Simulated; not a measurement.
# What r²SCAN and PBE0 cost for GeH6SO

GeH6SO has 9 atoms, and is taken here as neutral and with spin multiplicity 1. A geometry optimisation at the PBE0-D4/def2-SVP level (94 basis functions) took 58 s, on 2 threads of an Intel Xeon Platinum 8259CL (Cascade Lake).

Neighbour distances at the start: Ge–O 1.78 Å, Ge–H 1.53 to 1.55 Å, S–H 1.35 to 1.38 Å, O–H 0.96 Å. No bond of normal length joins GeH4O and H2S, which come within 1.87 Å. Geometry optimisation, run with an electronic-structure code. Settings: def2-SVP (94 functions). PBE0-D4 took 58 s on 2 threads of an Intel Xeon Platinum 8259CL (Cascade Lake). Result: energy −2553.09788 hartree, dipole 3.05 D.

Neighbour distances at the start: Ge–O 1.80 Å, Ge–H 1.52 to 1.55 Å, S–H 1.36 to 1.38 Å, O–H 0.97 Å. No bond of normal length joins GeH4O and H2S, which come within 1.87 Å. Geometry optimisation, computed with an electronic-structure code. Settings: def2-SVP (94 functions). r²SCAN-D4 took 14 s on 2 threads of an AMD EPYC 9R45 (Zen 5). Result: energy −2553.50937 hartree, dipole 3.01 D.

The PBE0-D4 run was launched with `dft run input.yaml --threads 2 --pin off --max-ram 3072MiB --backend cpu --events-out ev --progress --plain --runs-dir out`.

Times are wall-clock times, each measured once on a shared host, where other jobs can slow it. The times of the program are those of a development build of December 2026. Unless noted, its times include a search for a lower state from other starts. The results hold for the settings shown, and need not be converged.
